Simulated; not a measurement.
# What MP2 and CCSD(T) cost for InICl2

InICl2 has 4 atoms, and is taken here as neutral and with spin multiplicity 3, which need not be its ground state. A run at the CCSD(T)/def2-SVP level (88 basis functions) needed 25 s, on 2 threads of an Arm Neoverse V2.

Neighbour distances: In–I 2.96 Å, I–Cl 3.01 Å, In–Cl 2.38 to 2.53 Å. Single points, run with an electronic-structure code. Settings: unrestricted; core potential. Each one ran with 2 threads of an Arm Neoverse V2.

| Method | Basis | Energy (hartree) | Correlation energy (hartree) | Wall time | Notes |
| --- | --- | --- | --- | --- | --- |
| MP2 | def2-TZVPP (184 functions) | −1406.10781 | −1.11737 | 13 s | 18 frozen orbitals |
| CCSD(T) | def2-SVP (88 functions) | −1405.14733 | −0.48693 | 25 s | 18 frozen orbitals |

No cost ratio is given, since the runs differ in settings.

The CCSD(T)/def2-SVP run was launched with `dft run input.yaml --threads 2 --pin off --max-ram 5220MiB --events-out events.jsonl --progress --plain --runs-dir runs`.

Each time is the wall time of a single run on a shared host, where other jobs can slow it. The program was a development build of December 2026, and later builds may differ in speed. Unless noted, its times include a search for a lower state from other starts. Results belong to these settings; their convergence is not shown here.
